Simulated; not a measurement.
# The cost of calculations on ZnBSiH3O

ZnBSiH3O (SMILES O[B]1[SiH2][Zn]1) has 7 atoms, and is taken here as neutral and with spin multiplicity 1. A run at the CCSD(T)/def2-TZVPP level (210 basis functions) needed 62 s, on 4 threads of an Arm Neoverse V2. Every run below took under five minutes.

Neighbour distances include: Zn–Si 2.85 Å, Zn–B 2.32 Å, B–Si 1.92 Å, B–O 1.33 Å. Single points, run with an electronic-structure code. Hardware for each run: 4 threads of an Arm Neoverse V2.

| Method | Basis | Energy (hartree) | Correlation energy (hartree) | HOMO–LUMO gap (eV) | Dipole (D) | Wall time | Notes |
| --- | --- | --- | --- | --- | --- | --- | --- |
| LDA | def2-TZVPP (210 functions) | −2165.90593 | – | 1.84 | – | 1.1 s |  |
| revPBE-D4 | def2-TZVPP (210 functions) | −2170.59326 | – | 1.90 | – | 1.6 s |  |
| B97M-V | def2-TZVPP (210 functions) | −2170.34209 | – | 2.11 | – | 6.5 s |  |
| r²SCAN-D4 | def2-TZVPP (210 functions) | −2170.68399 | – | 2.11 | 2.91 | 3.7 s | also forces |
| HSE06-D4 | def2-TZVPP (210 functions) | −2170.28061 | – | 2.64 | – | 2.7 s |  |
| PBE0-D4 | def2-TZVPP (210 functions) | −2170.29353 | – | 3.38 | – | 2.5 s |  |
| r²SCAN0-D4 | def2-TZVPP (210 functions) | −2170.62166 | – | 3.53 | – | 4.2 s |  |
| PBE-QIDH | def2-TZVPP (210 functions) | −2169.92931 | – | – | – | 4.9 s | 16 frozen orbitals |
| MP2 | def2-QZVPP (374 functions) | −2169.10987 | −1.04108 | – | – | 17 s | 16 frozen orbitals |
| RPA@PBE | def2-TZVPP (210 functions) | −2169.35398 | −1.41338 | – | – | 4.4 s | 16 frozen orbitals |
| CCSD(T) | def2-TZVPP (210 functions) | −2169.00397 | −0.98898 | – | – | 62 s | 16 frozen orbitals |

On like hardware and at like settings, PBE-QIDH/def2-TZVPP took about 4.6 times as long as LDA/def2-TZVPP, RPA@PBE/def2-TZVPP about 4.2 times and CCSD(T)/def2-TZVPP about 59 times. No ratio to LDA/def2-TZVPP is drawn for r²SCAN-D4/def2-TZVPP or MP2/def2-QZVPP, since the runs differ in settings.

The CCSD(T)/def2-TZVPP run was launched with `dft run in.yaml --threads 4 --pin off --events-out ev --progress --plain --max-ram 10444MiB`.

Times are wall-clock times, each measured once on a shared host, where other jobs can slow it. The program was a development build of December 2026, and later builds may differ in speed. Unless noted, its times include a search for a lower state from other starts. Results belong to these settings; their convergence is not shown here.
